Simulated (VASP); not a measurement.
# TaOs3 at 2 levels of theory: results, times and hardware

The system is a crystal of composition TaOs3. A run at the r²SCAN-D4 level (4 atoms, 9×9×3 k mesh) needed 92 s in VASP, with 1 MPI rank on an Intel Xeon 6975P-C (Granite Rapids).

Cell: 4 atoms, space group P-6m2, edges of 2.788, 2.788 and 9.087 Å, angles of 90°, 90° and 120°, 15.29 Å³ per atom. Single points with forces and stress, run with VASP 6.6.1. Settings: plane waves to 520 eV with PAW (Os, Ta_pv); a 9×9×3 k mesh; no spin polarisation.

| Method | Gap (eV) | Pressure (GPa) | Largest force (eV/Å) | Wall time | Hardware |
| --- | --- | --- | --- | --- | --- |
| LDA | none | −15.8 | 0.278 | 42 s | 1 MPI rank, Intel Xeon Platinum 8488C (Sapphire Rapids) |
| r²SCAN-D4 | none | −8.5 | 0.142 | 92 s | 1 MPI rank, Intel Xeon 6975P-C (Granite Rapids) |

No ratio is drawn from the two times, since the runs differ in hardware and settings. The time of r²SCAN-D4 includes a first step with PBE, which took 22 s.

Each step of the r²SCAN-D4 run was launched with `mpirun -np 1 vasp_std > vasp.out`.

Times are wall-clock times, each measured once on a host shared with other jobs, which makes it rough. Results belong to these settings; their convergence is not shown here.
